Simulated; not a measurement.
How long does CCSD(T) take for C4H9ClGeO?

C4H9ClGeO has 16 atoms, and is taken here with a charge of +1 and with spin multiplicity 2. A run at the CCSD(T)/def2-TZVPP level (371 basis functions) finished in 98 s, on one NVIDIA H100 GPU and 4 threads of an AMD EPYC 7R13 (Zen 3). Every run below took under five minutes.

Neighbour distances include: Ge–Cl 2.23 Å, Ge–O 1.75 Å, C–O 1.44 Å, C–C 1.52 Å. Single points, run with an electronic-structure code. Settings: unrestricted. Each run used one NVIDIA H100 GPU and 4 threads of an AMD EPYC 7R13 (Zen 3).

Method     Basis                       Energy (hartree)  Correlation energy (hartree)  Wall time  Notes
PBE-D4     def2-TZVPP (371 functions)  −2769.32816       –                             20 s
r²SCAN-D4  def2-TZVPP (371 functions)  −2769.93834       –                             20 s
B3LYP-D4   def2-TZVPP (371 functions)  −2770.19539       –                             12 s
PBE0-D4    def2-TZVPP (371 functions)  −2769.42375       –                             11 s
ωB97M-V    def2-TZVPP (371 functions)  −2769.84927       –                             18 s
B2PLYP     def2-TZVPP (371 functions)  −2769.40213       –                             15 s       19 frozen orbitals
MP2        def2-QZVPP (714 functions)  −2768.02157       −1.66981                      47 s       19 frozen orbitals
CCSD(T)    def2-TZVPP (371 functions)  −2767.73201       −1.44599                      98 s       19 frozen orbitals

No ratio to PBE-D4/def2-TZVPP is drawn for the higher levels, because of different settings or searches for a lower state.

The CCSD(T)/def2-TZVPP run was launched with:
    dft run in.yaml --threads 4 --pin off --events-out ev --progress --plain --max-ram 66560MiB --backend cuda --devices 0, --max-vram 37GiB

Times are wall-clock times, each measured once on a shared host, where other jobs can slow it. Other jobs may have used the GPU too. The program was a development build of December 2026, and later builds may differ in speed. Unless noted, its times include a search for a lower state from other starts. Results belong to these settings; their convergence is not shown here.
